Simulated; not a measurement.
# C2GeP: results and run times by method

C2GeP (SMILES P1=[C]2[Ge+]=[C]12) has 4 atoms, and is taken here with a charge of +1 and with spin multiplicity 1. A run at the CCSD(T)/def2-TZVPP level (152 basis functions) took 24 s, on 1 thread of an Arm Neoverse V1.

Neighbour distances: Ge–C 2.03 Å, C–P 1.73 Å, C–C 1.45 Å. Single points, run with an electronic-structure code. Each one ran with 1 thread of an Arm Neoverse V1.

| Method | Basis | Energy (hartree) | Correlation energy (hartree) | HOMO–LUMO gap (eV) | Wall time | Notes |
| --- | --- | --- | --- | --- | --- | --- |
| PBE0 | def2-TZVPD (171 functions) | −2493.69300 | – | 3.73 | 9.3 s | also forces |
| CCSD(T) | def2-TZVPP (152 functions) | −2492.14985 | −0.66851 | – | 24 s | 16 frozen orbitals |

No cost ratio is given, since the runs differ in settings.

Another geometry was used too. Neighbour distances: Ge–C 2.02 Å, C–P 1.74 Å, C–C 1.46 Å. Single point, run with an electronic-structure code. Settings: def2-SVP (78 functions); no search from other starts. r²SCAN-D4 took 2.3 s on 1 thread of an Arm Neoverse V1. Result: energy −2493.62577 hartree, HOMO–LUMO gap 1.88 eV.

The CCSD(T)/def2-TZVPP run was launched with `dft run input.yaml --threads 1 --pin off --max-ram 2610MiB --events-out events.jsonl --progress --plain --runs-dir runs`.

Times are wall-clock times, each measured once on a shared host, where other jobs can slow it. The times of the program are those of a development build of December 2026. Unless noted, its times include a search for a lower state from other starts. The results hold for the settings shown, and need not be converged.
